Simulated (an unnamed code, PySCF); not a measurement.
# C6H16O2Si: results and run times by method

C6H16O2Si (SMILES CCO[Si](C)(C)OCC) has 25 atoms, and is taken here as neutral and with spin multiplicity 1. A run at the CCSD(T)/def2-TZVPP level (514 basis functions) finished in 86 s in the unnamed code, on one NVIDIA H100 GPU and 4 threads of an AMD EPYC 7R13 (Zen 3). Every run below took under five minutes.

Neighbour distances include: Si–O 1.65 Å, Si–C 1.86 Å, C–O 1.41 Å, C–C 1.51 Å. Single points, computed with the unnamed code. Each run used one NVIDIA H100 GPU and 4 threads of an AMD EPYC 7R13 (Zen 3).

| Method | Basis | Energy (hartree) | Correlation energy (hartree) | HOMO–LUMO gap (eV) | Dipole (D) | Wall time | Notes |
| --- | --- | --- | --- | --- | --- | --- | --- |
| LDA | def2-TZVPP (514 functions) | −673.99257 | – | 6.38 | – | 8.0 s |  |
| revPBE-D4 | def2-TZVPP (514 functions) | −678.35975 | – | 6.48 | – | 4.5 s |  |
| B97M-V | def2-TZVPP (514 functions) | −678.38881 | – | 7.00 | – | 11 s |  |
| r²SCAN-D4 | def2-TZVPP (514 functions) | −678.25374 | – | 7.46 | 0.42 | 11 s | also forces |
| HF | aug-pcseg-2 (786 functions) | −675.45652 | – | – | 0.56 | 8.5 s | also forces |
| HSE06-D4 | def2-TZVPP (514 functions) | −677.90364 | – | 7.96 | – | 5.5 s |  |
| PBE0-D4 | def2-TZVPP (514 functions) | −677.93356 | – | 8.73 | – | 7.5 s |  |
| ωB97X-V | def2-TZVPP (514 functions) | −678.33930 | – | 12.97 | – | 11 s |  |
| PBE-QIDH | def2-TZVPP (514 functions) | −677.78624 | – | – | – | 7.0 s | 13 frozen orbitals |
| MP2 | def2-QZVPP (1006 functions) | −677.26312 | −1.76029 | – | – | 14 s | 13 frozen orbitals |
| RPA@PBE | def2-TZVPP (514 functions) | −678.09764 | −2.72076 | – | – | 7.0 s | 13 frozen orbitals |
| CCSD(T) | def2-TZVPP (514 functions) | −677.27101 | −1.79615 | – | – | 86 s | 13 frozen orbitals |

No ratio to LDA/def2-TZVPP is drawn for the higher levels, because of different settings or a GPU on a shared host.

Another geometry was used too. Neighbour distances include: Si–O 1.63 Å, Si–C 1.89 to 1.91 Å, C–O 1.40 Å, C–C 1.52 Å. NMR calculations, computed with PySCF 2.14.0 (with in-house routines). Settings: 6-31G* (162 functions); density fitting. Each one ran with 1 thread of an Intel Xeon 6975P-C (Granite Rapids).

| Method | Mean C shielding (ppm) | Mean H shielding (ppm) | HOMO–LUMO gap (eV) |
| --- | --- | --- | --- |
| B97-D | 165.1 | 30.99 | 7.21 |
| B3LYP | 166.0 | 30.99 | 8.88 |

The CCSD(T)/def2-TZVPP run was launched with `dft run in.yaml --threads 4 --pin off --events-out ev --progress --plain --max-ram 66560MiB --backend cuda --devices 0, --max-vram 37GiB`.

Times are wall-clock times, each measured once on a shared host, where other jobs can slow it. Other jobs may have used the GPU too. The times of the unnamed code are those of a development build of December 2026. Unless noted, its times include a search for a lower state from other starts. Results belong to these settings; their convergence is not shown here.
